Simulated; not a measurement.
# What PBE and CCSD(T) cost for SiH3SO

SiH3SO (SMILES [SiH3]O[S]) has 6 atoms, and is taken here as neutral and with spin multiplicity 2. A run at the CCSD(T)/def2-TZVPP level (157 basis functions) took 79 s, on 2 threads of an Arm Neoverse V1.

Neighbour distances: S–O 1.62 Å, Si–O 1.69 Å, Si–H 1.48 Å. Single points, run with an electronic-structure code. Settings: def2-TZVPP (157 functions); unrestricted. Each run used 2 threads of an Arm Neoverse V1.
- PBE-D4: 5.5 s; energy −764.33738 hartree
- r²SCAN-D4: 13 s; energy −764.64650 hartree
- B3LYP-D4: 8.0 s; energy −764.78859 hartree
- PBE0-D4: 11 s; energy −764.39587 hartree
- ωB97M-V: 35 s; energy −764.66877 hartree
- CCSD(T) (11 frozen orbitals): 79 s; energy −763.68972 hartree, correlation energy −0.56815 hartree

No ratio to PBE-D4 is drawn for the higher levels, because of different settings or searches for a lower state.

The CCSD(T) run was launched with `dft run in.yaml --threads 2 --pin off --events-out ev --progress --plain --max-ram 4352MiB`.

Each time is the wall time of a single run on a shared host, where other jobs can slow it. The times of the program are those of a development build of December 2026. Unless noted, its times include a search for a lower state from other starts. Results belong to these settings; their convergence is not shown here.
